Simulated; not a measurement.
# How long does HSE06 take for LiHf8O16?

The system is a supercell of composition LiHf8O16. A run at the HSE06 level (25 atoms, 1×1×1 shifted k mesh) needed 32 s, on one NVIDIA H100 GPU and 2 threads of an AMD EPYC 7R13 (Zen 3), building on an earlier run. Every run below took under a minute.

Cell: 25 atoms, edges of 7.192, 7.352 and 7.330 Å, angles of 58.7°, 60.8° and 60.5°, 10.95 Å³ per atom. Single points with forces, run with an electronic-structure code. Settings: a 1×1×1 shifted k mesh; spin-polarised; total moment held. Each run used one NVIDIA H100 GPU and 2 threads of an AMD EPYC 7R13 (Zen 3).

| Method | Basis | Gap (eV) | Largest force (eV/Å) | Net moment (μB) | Wall time | Notes |
| --- | --- | --- | --- | --- | --- | --- |
| PBE | PAW (an earlier set), 550 eV | 0.58 | 0.035 | 1.00 | 1.9 s |  |
| r²SCAN | PAW (an earlier set), 500 eV | 0.86 | 0.256 | 1.00 | 5.7 s |  |
| HSE06 | PAW (an earlier set), 420 eV | 1.47 | 0.325 | 1.00 | 32 s | started from an earlier run; also populations, field gradients and analysis of states |

No ratio to PBE is drawn for r²SCAN or HSE06, since the runs differ in settings. At one k point in this cell, the results of HSE06 may be off.

Times are wall-clock times, each measured once on a host shared with other jobs, which makes it rough. Other jobs may have used the GPU too. The times of the program are those of a development build of December 2026. With spin, its times can include a search for a lower state. Gaps lie between the cell's highest filled and lowest empty level on the k mesh. The 1×1×1 mesh is coarse, and a denser one would cost more. Results belong to these settings; their convergence is not shown here.
